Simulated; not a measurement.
Timings for SiSbH2F: HF and r²SCAN

SiSbH2F has 5 atoms, and is taken here as neutral and with spin multiplicity 1. A run at the r²SCAN-D4/def2-SVP level (68 basis functions) took 3.3 s, on 1 thread of an Intel Xeon Platinum 8259CL (Cascade Lake). Every run below took under ten seconds.

Neighbour distances: Si–Sb 2.54 Å, Si–F 1.62 Å, Si–H 1.46 Å. Single points, computed with an electronic-structure code. Each run used 1 thread of an Intel Xeon Platinum 8259CL (Cascade Lake).

Method     Basis                    Energy (hartree)  Wall time  Notes
r²SCAN-D4  def2-SVP (68 functions)  −630.61489        3.3 s      no search from other starts; core potential
HF         STO-3G (43 functions)    −6636.11532       1.6 s

No cost ratio is given, since the runs differ in settings.

The r²SCAN-D4/def2-SVP run was launched with:
    dft run input.yaml --threads 1 --pin off --max-ram 2610MiB --events-out events.jsonl --progress --plain --runs-dir runs

Times are wall-clock times, each measured once on a host shared with other jobs, which makes it rough. The program was a development build of December 2026, and later builds may differ in speed. Unless noted, its times include a search for a lower state from other starts. The results hold for the settings shown, and need not be converged.
